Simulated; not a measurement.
What PBE and HSE06 cost for NaSi11N16

The system is a supercell of composition NaSi11N16 with a charge of −2 per cell. A run at the HSE06 level (28 atoms, 1×1×1 shifted k mesh) needed 31 s, on 8 threads of an Intel Xeon Platinum 8375C (Ice Lake), building on an earlier run.

Cell: 28 atoms, edges of 7.663, 7.663 and 5.852 Å, angles of 90°, 90° and 120°, 10.63 Å³ per atom. Single points with forces, run with an electronic-structure code. Settings: a 1×1×1 shifted k mesh; spin-polarised; total moment held. Each run used 8 threads of an Intel Xeon Platinum 8375C (Ice Lake).

Method  Basis                         Gap (eV)  Largest force (eV/Å)  Net moment (μB)  Wall time  Notes
PBE     PAW (an earlier set), 550 eV  0.74      0.014                 1.00             4.2 s
r²SCAN  PAW (an earlier set), 500 eV  1.13      0.330                 1.00             9.9 s
HSE06   PAW (an earlier set), 420 eV  2.15      0.524                 1.00             31 s       started from an earlier run; also populations, field gradients and analysis of states

No ratio to PBE is drawn for r²SCAN or HSE06, since the runs differ in settings. At one k point in this cell, the results of HSE06 may be off.

The HSE06 run was launched with:
    dft run input.yaml --threads 8 --pin off --max-ram 18841MiB --backend cpu --events-out ev --progress --plain --runs-dir out

Times are wall-clock times, each measured once on a host shared with other jobs, which makes it rough. The program was a development build of December 2026, and later builds may differ in speed. With spin, its times can include a search for a lower state. Gaps lie between the cell's highest filled and lowest empty level on the k mesh. The 1×1×1 mesh is coarse, and a denser one would cost more. Results belong to these settings; their convergence is not shown here.
